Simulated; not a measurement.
# What PBE and r²SCAN cost for EuH2

The system is a crystal of composition EuH2. A run at the r²SCAN level (12 atoms, 3×4×3 k mesh) needed 28 s, on 2 threads of an Intel Xeon 6975P-C (Granite Rapids). Every run below took under five minutes.

Cell: 12 atoms, space group Pnma, edges of 6.239, 3.796 and 7.196 Å, angles of 90°, 14.20 Å³ per atom. Single points with forces and stress, computed with an electronic-structure code. Settings: spin-polarised.
- PBE+U (plane waves to 420 eV with PAW; 3×4×2 mesh; U = 4.9 eV on Eu; also fields on a grid): 24 s on 4 threads of an AMD EPYC 7R43 (Zen 3); gap 1.85 eV, pressure −0.4 GPa, largest force 0.031 eV/Å, net moment 28.00 μB
- r²SCAN (plane waves to 500 eV with PAW; 3×4×3 mesh): 28 s on 2 threads of an Intel Xeon 6975P-C (Granite Rapids); gap 0.72 eV, pressure −2.4 GPa, largest force 0.043 eV/Å, net moment 28.00 μB

No cost ratio is given, since the runs differ in hardware and settings.

Starting cell: 12 atoms, space group Pnma, edges of 6.117, 3.713 and 7.071 Å, angles of 90°, 13.38 Å³ per atom. Relaxation of cell and atoms, computed with an electronic-structure code. Further output: populations. Settings: plane waves to 500 eV with PAW; a 6×8×6 k mesh; spin-polarised. r²SCAN took 2.8 min on 8 threads of an Arm Neoverse V2. Result: relaxed volume 13.36 Å³/atom, gap 0.44 eV, net moment 28.00 μB.

The r²SCAN (single point) run was launched with `dft run input.yaml --threads 2 --pin off --max-ram 5120MiB --backend cpu --events-out ev --progress --plain --runs-dir out`.

Each time is the wall time of a single run on a shared host, where other jobs can slow it. The program was a development build of December 2026, and later builds may differ in speed. With spin, its times can include a search for a lower state. Gaps are read on the k mesh, which can miss the band edges. Some runs may not have reached the lowest state. The results hold for the settings shown, and need not be converged.
